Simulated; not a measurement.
# How long does r²SCAN take for CH5FSi2?

CH5FSi2 (SMILES C=[SiH][SiH2]F) has 9 atoms, and is taken here as neutral and with spin multiplicity 1. A run at the r²SCAN-D4/def2-SVP level (89 basis functions) took 1.9 s, on 1 thread of an Intel Xeon Platinum 8488C (Sapphire Rapids).

Neighbour distances include: Si–Si 2.29 Å, Si–F 1.62 Å, Si–C 1.76 Å, Si–H 1.46 to 1.47 Å. Single points, run with an electronic-structure code. Each one ran with 1 thread of an Intel Xeon Platinum 8488C (Sapphire Rapids).

| Method | Basis | Energy (hartree) | Wall time | Notes |
| --- | --- | --- | --- | --- |
| r²SCAN-D4 | def2-SVP (89 functions) | −719.51565 | 1.9 s | no search from other starts |
| HF | STO-3G (33 functions) | −709.47630 | 0.22 s |  |

No cost ratio is given, since the runs differ in settings.

The r²SCAN-D4/def2-SVP run was launched with `dft run input.yaml --threads 1 --pin off --max-ram 2610MiB --events-out events.jsonl --progress --plain --runs-dir runs`.

Times are wall-clock times, each measured once on a host shared with other jobs, which makes it rough. The program was a development build of December 2026, and later builds may differ in speed. Unless noted, its times include a search for a lower state from other starts. Results belong to these settings; their convergence is not shown here.
